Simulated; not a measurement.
# The cost of calculations on C6H6BN

C6H6BN (SMILES BC1=CC=C(C#N)C1) has 14 atoms, and is taken here as neutral and with spin multiplicity 1. A run at the CCSD(T)/def2-SVP level (142 basis functions) took 20 s, on 2 threads of an Intel Xeon 6975P-C (Granite Rapids). Every run below took under a minute.

Neighbour distances include: C–N 1.16 Å, C–C 1.37 to 1.50 Å, B–C 1.53 Å, C–H 1.09 to 1.11 Å. Single points, computed with an electronic-structure code. Hardware for each run: 2 threads of an Intel Xeon 6975P-C (Granite Rapids).

| Method | Basis | Energy (hartree) | Correlation energy (hartree) | Wall time | Notes |
| --- | --- | --- | --- | --- | --- |
| MP2 | def2-TZVPP (332 functions) | −311.11817 | −1.22223 | 14 s | 8 frozen orbitals |
| CCSD(T) | def2-SVP (142 functions) | −310.65845 | −1.10563 | 20 s | 8 frozen orbitals |

No cost ratio is given, since the runs differ in settings.

Another geometry was used too. Neighbour distances include: C–N 1.15 Å, C–C 1.36 to 1.50 Å, B–C 1.53 Å, C–H 1.08 to 1.09 Å. Single point, computed with an electronic-structure code. Settings: def2-SVP (142 functions); no search from other starts. r²SCAN-D4 took 2.0 s on 2 threads of an Intel Xeon 6975P-C (Granite Rapids). Result: energy −311.36893 hartree, HOMO–LUMO gap 3.06 eV.

The CCSD(T)/def2-SVP run was launched with `dft run input.yaml --threads 2 --pin off --max-ram 5220MiB --events-out events.jsonl --progress --plain --runs-dir runs`.

Times are wall-clock times, each measured once on a host shared with other jobs, which makes it rough. The program was a development build of December 2026, and later builds may differ in speed. Unless noted, its times include a search for a lower state from other starts. The results hold for the settings shown, and need not be converged.
